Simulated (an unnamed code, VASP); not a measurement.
# NbCo at 7 levels of theory: results, times and hardware

The system is a crystal of composition NbCo. A run at the B3LYP level (2 atoms, 5×5×5 k mesh) finished in 21 s in the unnamed code, on one NVIDIA H100 GPU and 2 threads of an AMD EPYC 7R13 (Zen 3).

Cell: 2 atoms, space group Pm-3m, edges of 3.082 Å, angles of 90°, 14.64 Å³ per atom. Single points with forces and stress, computed with the unnamed code. Settings: spin-polarised.

| Method | Basis | k mesh | Gap (eV) | Pressure (GPa) | Net moment (μB) | Wall time | Hardware | Notes |
| --- | --- | --- | --- | --- | --- | --- | --- | --- |
| LDA | all-electron LAPW | 9×9×9 | none | −14.4 | 1.34 | 18 s | 2 threads, AMD EPYC 7R43 (Zen 3) | also bands on a path |
| PBE | all-electron LAPW | 9×9×9 | none | 0.2 | 1.73 | 19 s | 2 threads, AMD EPYC 7R43 (Zen 3) | also bands on a path |
| r²SCAN | PAW, 500 eV | 9×9×9 | none | 0.2 | 1.90 | 6.4 s | 1 thread, Intel Xeon at 2.3 GHz |  |
| B3LYP | PAW, 420 eV | 5×5×5 | none | 7.3 | 2.00 | 21 s | 1 × NVIDIA H100 + 2 threads, AMD EPYC 7R13 (Zen 3) |  |
| HSE06 | PAW, 420 eV | 6×6×6 | none | 1.4 | 1.93 | 28 s | 1 × NVIDIA H100 + 2 threads, AMD EPYC 7R13 (Zen 3) |  |
| PBE0 | PAW, 420 eV | 5×5×5 | none | 2.0 | 2.00 | 28 s | 1 × NVIDIA H100 + 2 threads, AMD EPYC 7R13 (Zen 3) | also fields on a grid |

No ratio to PBE is drawn for the higher levels, since the runs differ in hardware and settings.

The starting cell is the same as above. Relaxations of cell and atoms, run with VASP 6.6.1. Further output: populations. Settings: plane waves to 600 eV with PAW (Co, Nb_sv); spin-polarised.

| Method | k mesh | Relaxed volume (Å³/atom) | Gap (eV) | Net moment (μB) | Hardware |
| --- | --- | --- | --- | --- | --- |
| revPBE | 7×7×7 | 14.84 | none | 1.76 | 1 MPI rank, Intel Xeon Platinum 8488C (Sapphire Rapids) |
| HSE06 | 5×5×5 | 14.75 | none | 2.00 | 4 MPI ranks, Intel Xeon Platinum 8559C (Emerald Rapids) |

Each step of the HSE06 (VASP) run was launched with `mpirun -np 4 vasp_std > vasp.out`.

Times are wall-clock times, each measured once on a shared host, where other jobs can slow it. Other jobs may have used the GPU too. The times of the unnamed code are those of a development build of December 2026. With spin, its times can include a search for a lower state. Some runs may not have reached the lowest state. Results belong to these settings; their convergence is not shown here.
